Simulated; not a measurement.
# CH6NS at 6 levels of theory: results, times and hardware

CH6NS has 9 atoms, and is taken here with a charge of +1 and with spin multiplicity 1. A run at the CCSD(T)/def2-TZVPP level (188 basis functions) needed 14 s, on 2 threads of an AMD EPYC 9B45 (Zen 5). Every run below took under a minute.

Neighbour distances: C–S 1.59 Å, S–H 1.34 to 1.37 Å, N–H 1.02 Å, C–H 1.09 Å. No bond of normal length joins NH3 and CH3S, which come within 2.58 Å. Single points, computed with an electronic-structure code. Settings: def2-TZVPP (188 functions). Hardware for each run: 2 threads of an AMD EPYC 9B45 (Zen 5).
- PBE-D4: 0.70 s; energy −493.99304 hartree
- r²SCAN-D4: 1.2 s; energy −494.19623 hartree
- B3LYP-D4: 0.85 s; energy −494.30961 hartree
- PBE0-D4: 0.95 s; energy −494.02399 hartree, HOMO–LUMO gap 4.60 eV
- ωB97M-V: 2.4 s; energy −494.19452 hartree
- CCSD(T) (7 frozen orbitals): 14 s; energy −493.60532 hartree, correlation energy −0.63728 hartree

At the same numerical settings on the same kind of machine, ωB97M-V took about 2.0 times as long as r²SCAN-D4, and CCSD(T) about 12 times. No ratio to r²SCAN-D4 is drawn for B3LYP-D4 or PBE0-D4, because of a very short run.

The CCSD(T) run was launched with `dft run in.yaml --threads 2 --pin off --events-out ev --progress --plain --max-ram 4352MiB`.

Each time is the wall time of a single run on a shared host, where other jobs can slow it. The times of the program are those of a development build of December 2026. Unless noted, its times include a search for a lower state from other starts. Results belong to these settings; their convergence is not shown here.
